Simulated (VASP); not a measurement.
# Timings for Rb2FeCl6: LDA and r²SCAN

The system is a crystal of composition Rb2FeCl6. A run at the r²SCAN level (9 atoms, 5×5×5 k mesh) needed 12 min in VASP, with 1 MPI rank on an Intel Xeon Platinum 8488C (Sapphire Rapids).

Cell: 9 atoms, space group Fm-3m, edges of 6.691 Å, angles of 60°, 23.53 Å³ per atom. Single point with forces, stress and populations, run with VASP 6.6.1. Settings: plane waves to 600 eV with PAW (Cl, Fe, Rb_sv); a 4×4×4 k mesh; spin-polarised. LDA+U (U = 3.64 eV on Fe) took 3.7 min with 1 MPI rank on an Intel Xeon Platinum 8488C (Sapphire Rapids). Result: no gap, pressure −0.3 GPa, largest force 0.087 eV/Å, net moment 4.01 μB.

Another cell: 9 atoms, space group Fm-3m, edges of 7.054 Å, angles of 60°, 27.57 Å³ per atom. Single point with forces and stress, computed with VASP 6.6.1. Settings: plane waves to 520 eV with PAW (Cl, Fe, Rb_sv); a 5×5×5 k mesh; no spin polarisation. r²SCAN took 12 min with 1 MPI rank on an Intel Xeon Platinum 8488C (Sapphire Rapids). Result: no gap, pressure −4.6 GPa, largest force 1.368 eV/Å.

The forces show that the atoms are well away from equilibrium. The time of r²SCAN includes a first step with PBE, which took 3.6 min.

Each step of the r²SCAN run was launched with `mpirun -np 1 vasp_std > vasp.out`.

Each time is the wall time of a single run on a host shared with other jobs, which makes it rough. Results belong to these settings; their convergence is not shown here.
